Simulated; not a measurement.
# How long does r²SCAN take for SnSi2H6?

SnSi2H6 has 9 atoms, and is taken here as neutral and with spin multiplicity 1. A run at the r²SCAN-D4/def2-SVP level (92 basis functions) needed 2.6 s, on 2 threads of an Intel Xeon Platinum 8259CL (Cascade Lake).

Neighbour distances: Sn–Si 2.65 Å, Si–Si 2.29 Å, Sn–H 1.79 Å, Si–H 1.47 to 1.48 Å. Single points, computed with an electronic-structure code. Each one ran with 2 threads of an Intel Xeon Platinum 8259CL (Cascade Lake).
- r²SCAN-D4 (def2-SVP, 92 functions; no search from other starts; core potential): 2.6 s; energy −796.61110 hartree, HOMO–LUMO gap 0.22 eV
- HF (STO-3G, 51 functions): 0.93 s; energy −6537.83226 hartree

No ratio is drawn from the two times, since the runs differ in settings.

The r²SCAN-D4/def2-SVP run was launched with `dft run input.yaml --threads 2 --pin off --max-ram 4350MiB --events-out events.jsonl --progress --plain --runs-dir runs`.

Each time is the wall time of a single run on a host shared with other jobs, which makes it rough. The times of the program are those of a development build of December 2026. Unless noted, its times include a search for a lower state from other starts. Results belong to these settings; their convergence is not shown here.
